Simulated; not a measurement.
# Timings for C7H6MoO5Se: PBE, B2PLYP and more

C7H6MoO5Se has 20 atoms, and is taken here with a charge of +1 and with spin multiplicity 2. A run at the B2PLYP/def2-TZVP level (496 basis functions) needed 14 s, on one NVIDIA H100 GPU and 2 threads of an AMD EPYC 7R13 (Zen 3), building on an earlier run. Every run below took under a minute.

Neighbour distances include: Mo–Se 2.67 Å, Mo–C 1.99 to 2.05 Å, C–Se 1.95 Å, C–O 1.15 to 1.16 Å. Single points, run with an electronic-structure code. Settings: def2-TZVP (496 functions); unrestricted; no search from other starts; density fitting; core potential. Hardware for each run: one NVIDIA H100 GPU and 2 threads of an AMD EPYC 7R13 (Zen 3).
- LDA (started from an earlier run): 11 s; energy −3107.72242 hartree
- PBE-D4 (started from an earlier run): 7.5 s; energy −3115.37837 hartree
- r²SCAN-D4 (started from an earlier run): 9.0 s; energy −3116.09413 hartree
- PBE0-D4: 23 s; energy −3115.37816 hartree
- B2PLYP (21 frozen orbitals; started from an earlier run): 14 s; energy −3115.44444 hartree

No ratio to PBE-D4 is drawn for r²SCAN-D4, PBE0-D4 or B2PLYP, because of different settings or a start from an earlier run.

The B2PLYP run was launched with `dft run in.yaml --threads 2 --pin off --events-out ev --progress --plain --max-ram 22528MiB --backend cuda --devices 0, --max-vram 18GiB`.

Each time is the wall time of a single run on a shared host, where other jobs can slow it. Other jobs may have used the GPU too. The times of the program are those of a development build of December 2026. The results hold for the settings shown, and need not be converged.
